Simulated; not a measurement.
# What LDA and CCSD(T) cost for C7H13NO

C7H13NO (SMILES CCC(=CC(C)=O)NC) has 22 atoms, and is taken here as neutral and with spin multiplicity 1. A run at the CCSD(T)/def2-TZVPP level (461 basis functions) needed 38 s, on one NVIDIA H100 GPU and 4 threads of an AMD EPYC 7R13 (Zen 3).

Neighbour distances include: C–O 1.24 Å, C–N 1.33 to 1.44 Å, C–C 1.38 to 1.53 Å, N–H 1.03 Å. Single points, computed with an electronic-structure code. Each one ran with one NVIDIA H100 GPU and 4 threads of an AMD EPYC 7R13 (Zen 3).

| Method | Basis | Energy (hartree) | Correlation energy (hartree) | HOMO–LUMO gap (eV) | Dipole (D) | Wall time | Notes |
| --- | --- | --- | --- | --- | --- | --- | --- |
| LDA | def2-TZVPP (461 functions) | −401.16259 | – | 3.32 | – | 4.4 s |  |
| revPBE-D4 | def2-TZVPP (461 functions) | −404.64491 | – | 3.37 | – | 3.3 s |  |
| B97M-V | def2-TZVPP (461 functions) | −404.68855 | – | 3.78 | – | 6.5 s |  |
| r²SCAN-D4 | def2-TZVPP (461 functions) | −404.47864 | – | 3.69 | 3.57 | 3.6 s | also forces |
| HSE06-D4 | def2-TZVPP (461 functions) | −404.21958 | – | 4.49 | – | 4.0 s |  |
| PBE0-D4 | def2-TZVPP (461 functions) | −404.24361 | – | 5.26 | – | 4.1 s |  |
| ωB97X-V | def2-TZVPP (461 functions) | −404.58657 | – | 9.54 | – | 4.8 s |  |
| PBE-QIDH | def2-TZVPP (461 functions) | −404.16642 | – | – | – | 7.0 s | 9 frozen orbitals |
| MP2 | def2-QZVPP (903 functions) | −403.85186 | −1.72763 | – | – | 7.5 s | 9 frozen orbitals |
| RPA@PBE | def2-TZVPP (461 functions) | −404.63704 | −2.62796 | – | – | 4.3 s | 9 frozen orbitals |
| CCSD(T) | def2-TZVPP (461 functions) | −403.86072 | −1.75477 | – | – | 38 s | 9 frozen orbitals |

No ratio to LDA/def2-TZVPP is drawn for the higher levels, because of different settings or a GPU on a shared host.

The CCSD(T)/def2-TZVPP run was launched with `dft run in.yaml --threads 4 --pin off --events-out ev --progress --plain --max-ram 66560MiB --backend cuda --devices 0, --max-vram 37GiB`.

Times are wall-clock times, each measured once on a host shared with other jobs, which makes it rough. Other jobs may have used the GPU too. The times of the program are those of a development build of December 2026. Unless noted, its times include a search for a lower state from other starts. The results hold for the settings shown, and need not be converged.
